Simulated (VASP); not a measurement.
Al13B3N16: results and run times by method

The system is a periodic cell of composition Al13B3N16. A run at the HSE06 level (96 atoms, 1×1×1 k mesh) needed 8.9 min in VASP, on one NVIDIA H100 GPU and 1 MPI rank on an Intel Xeon Platinum 8481C (Sapphire Rapids).

Cell: 96 atoms, space group P1, edges of 8.994, 10.478 and 9.683 Å, angles of 90°, 9.51 Å³ per atom. Single points with forces and stress, computed with VASP 6.6.1. Settings: plane waves to 520 eV with PAW (Al, B, N); no spin polarisation.

Method  k mesh         Gap (eV)  Pressure (GPa)  Largest force (eV/Å)  Wall time  Hardware                                                                   Notes
PBEsol  1×1×1 shifted  5.09      0.0             0.026                 11 min     1 MPI rank, AMD EPYC 7R43 (Zen 3)
HSE06   1×1×1          5.75      −2.2            0.343                 8.9 min    1 × NVIDIA H100 + 1 MPI rank, Intel Xeon Platinum 8481C (Sapphire Rapids)  PRECFOCK = Fast

No ratio is drawn from the two times, since the runs differ in hardware and settings. The time of HSE06 includes a first step with PBE, which took 87 s.

Each step of the HSE06 run was launched with:
    mpirun -np 1 vasp_gam > vasp.out

Each time is the wall time of a single run on a shared host, where other jobs can slow it. Other jobs may have used the GPU too. Gaps are read on the k mesh, which can miss the band edges. The 1×1×1 mesh is coarse, and a denser one would cost more. The results hold for the settings shown, and need not be converged.
